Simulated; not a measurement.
# What HF and r²SCAN cost for AlSiNHO

AlSiNHO (SMILES N=[Si][Al+][O-]) has 5 atoms, and is taken here as neutral and with spin multiplicity 2. A run at the r²SCAN-D4/def2-SVP level (69 basis functions) needed 6.0 s, on 1 thread of an Intel Xeon at 2.5 GHz (Skylake/Cascade Lake). Every run below took under ten seconds.

Neighbour distances: Al–Si 2.45 Å, Al–O 1.58 Å, Si–N 1.61 Å, N–H 1.01 Å. Single points, computed with an electronic-structure code. Settings: unrestricted. Hardware for each run: 1 thread of an Intel Xeon at 2.5 GHz (Skylake/Cascade Lake).

| Method | Basis | Energy (hartree) | Wall time | Notes |
| --- | --- | --- | --- | --- |
| r²SCAN-D4 | def2-SVP (69 functions) | −662.03086 | 6.0 s | no search from other starts |
| HF | STO-3G (29 functions) | −652.60837 | 6.6 s |  |

No cost ratio is given, since the runs differ in settings. ⟨S²⟩ of the unrestricted determinant reaches 1.58, against 0.75 for a pure spin state.

The r²SCAN-D4/def2-SVP run was launched with `dft run input.yaml --threads 1 --pin off --max-ram 2610MiB --events-out events.jsonl --progress --plain --runs-dir runs`.

Times are wall-clock times, each measured once on a shared host, where other jobs can slow it. The program was a development build of December 2026, and later builds may differ in speed. Unless noted, its times include a search for a lower state from other starts. The results hold for the settings shown, and need not be converged.
